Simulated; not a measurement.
# KHg at 2 levels of theory: results, times and hardware

The system is a crystal of composition KHg. A relaxation of cell and atoms at the r²SCAN level (4 atoms, 10×10×10 k mesh) finished in 1.9 min, on 1 thread of an Arm Neoverse V2. Every run below took under five minutes.

Starting cell: 4 atoms, space group Fd-3m, edges of 5.262 Å, angles of 60°, 25.75 Å³ per atom. Relaxation of cell and atoms, run with an electronic-structure code. Settings: plane waves to 500 eV with PAW; a 10×10×10 k mesh; no spin polarisation. r²SCAN took 1.9 min on 1 thread of an Arm Neoverse V2. Result: relaxed volume 33.09 Å³/atom, no gap.

Starting cell: 4 atoms, space group Fd-3m, edges of 5.227 Å, angles of 60°, 25.25 Å³ per atom. Relaxation of cell and atoms, computed with an electronic-structure code. Settings: plane waves to 420 eV with PAW; a 10×10×10 k mesh; no spin polarisation. PBEsol took 67 s on 1 thread of an Arm Neoverse V1. Result: relaxed volume 31.80 Å³/atom, no gap.

The r²SCAN run was launched with `dft run input.yaml --threads 1 --pin off --max-ram 2560MiB --backend cpu --events-out ev --progress --plain --runs-dir out`.

Times are wall-clock times, each measured once on a host shared with other jobs, which makes it rough. The program was a development build of December 2026, and later builds may differ in speed. The results hold for the settings shown, and need not be converged.
